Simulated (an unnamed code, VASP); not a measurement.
# LiCuF4 at 2 levels of theory: results, times and hardware

The system is a crystal of composition LiCuF4. A relaxation of cell and atoms at the r²SCAN+rVV10 level (12 atoms, 6×6×6 k mesh) took 43 s in the unnamed code, on 4 threads of an Arm Neoverse V2.

Starting cell: 12 atoms, space group I4/mcm, edges of 6.012 Å, angles of 129.3°, 129.3° and 74.6°, 10.58 Å³ per atom. Relaxation of cell and atoms, computed with the unnamed code. Settings: plane waves to 500 eV with PAW; a 6×6×6 k mesh; no spin polarisation. r²SCAN+rVV10 took 43 s on 4 threads of an Arm Neoverse V2. Result: relaxed volume 10.21 Å³/atom, gap 1.45 eV.

The cell is the same as at the start above. Single point with forces, stress and fields on a grid, computed with VASP 6.6.1. Settings: plane waves to 750 eV with PAW (Cu, F, Li_sv); a 6×6×6 k mesh; no spin polarisation; PBEsol with 1 MPI rank on an AMD EPYC (Zen 5). Result: gap 0.97 eV, pressure 0.5 GPa, largest force 0.186 eV/Å.

The r²SCAN+rVV10 run was launched with `dft run input.yaml --threads 4 --pin off --max-ram 4608MiB --backend cpu --events-out ev --progress --plain --runs-dir out`.

Each time is the wall time of a single run on a host shared with other jobs, which makes it rough. The times of the unnamed code are those of a development build of December 2026. Gaps are read on the k mesh, which can miss the band edges. The results hold for the settings shown, and need not be converged.
